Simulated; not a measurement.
# CaPdF4 at 2 levels of theory: results, times and hardware

The system is a crystal of composition CaPdF4. A relaxation of cell and atoms at the r²SCAN+rVV10 level (6 atoms, 6×6×4 k mesh) finished in 52 s, on 2 threads of an Arm Neoverse V2. Every run below took under five minutes.

Starting cell: 6 atoms, space group P4/mmm, edges of 3.793, 3.793 and 7.615 Å, angles of 90°, 18.26 Å³ per atom. Relaxation of cell and atoms, computed with an electronic-structure code. Settings: plane waves to 500 eV with PAW; a 6×6×4 k mesh; no spin polarisation. r²SCAN+rVV10 took 52 s on 2 threads of an Arm Neoverse V2. Result: relaxed volume 18.28 Å³/atom, no gap.

Starting cell: 6 atoms, space group P4/mmm, edges of 3.607, 3.607 and 6.206 Å, angles of 90°, 13.46 Å³ per atom. Relaxation of cell and atoms, computed with an electronic-structure code. Settings: plane waves to 420 eV with PAW; a 6×6×4 k mesh; no spin polarisation. PBEsol took 79 s on 2 threads of an Arm Neoverse V2. Result: relaxed volume 18.26 Å³/atom, no gap.

The r²SCAN+rVV10 run was launched with `dft run input.yaml --threads 2 --pin off --max-ram 2211MiB --backend cpu --events-out ev --progress --plain --runs-dir out`.

Each time is the wall time of a single run on a host shared with other jobs, which makes it rough. The times of the program are those of a development build of December 2026. The results hold for the settings shown, and need not be converged.
